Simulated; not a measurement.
# The cost of calculations on CH5AlBFN2

CH5AlBFN2 has 11 atoms, and is taken here as neutral and with spin multiplicity 1. A geometry optimisation at the r²SCAN-D4/def2-SVP level (113 basis functions) took 2.2 min, on 1 thread of an Intel Xeon at 2.5 GHz (Skylake/Cascade Lake). Every run below took under five minutes.

Neighbour distances at the start include: Al–N 1.92 to 2.04 Å, Al–B 2.47 Å, B–F 1.35 Å, C–N 1.28 Å. Geometry optimisations, run with an electronic-structure code. Settings: def2-SVP (113 functions). Hardware for each run: 1 thread of an Intel Xeon at 2.5 GHz (Skylake/Cascade Lake).

| Method | Energy (hartree) | Dipole (D) | Wall time |
| --- | --- | --- | --- |
| PBE-D4 | −517.15758 | 2.55 | 52 s |
| r²SCAN-D4 | −517.43931 | 2.78 | 2.2 min |

No cost ratio is given, because of possibly different numbers of steps.

The r²SCAN-D4 run was launched with `dft run input.yaml --threads 1 --pin off --max-ram 2560MiB --backend cpu --events-out ev --progress --plain --runs-dir out`.

Each time is the wall time of a single run on a shared host, where other jobs can slow it. The times of the program are those of a development build of December 2026. Unless noted, its times include a search for a lower state from other starts. The results hold for the settings shown, and need not be converged.
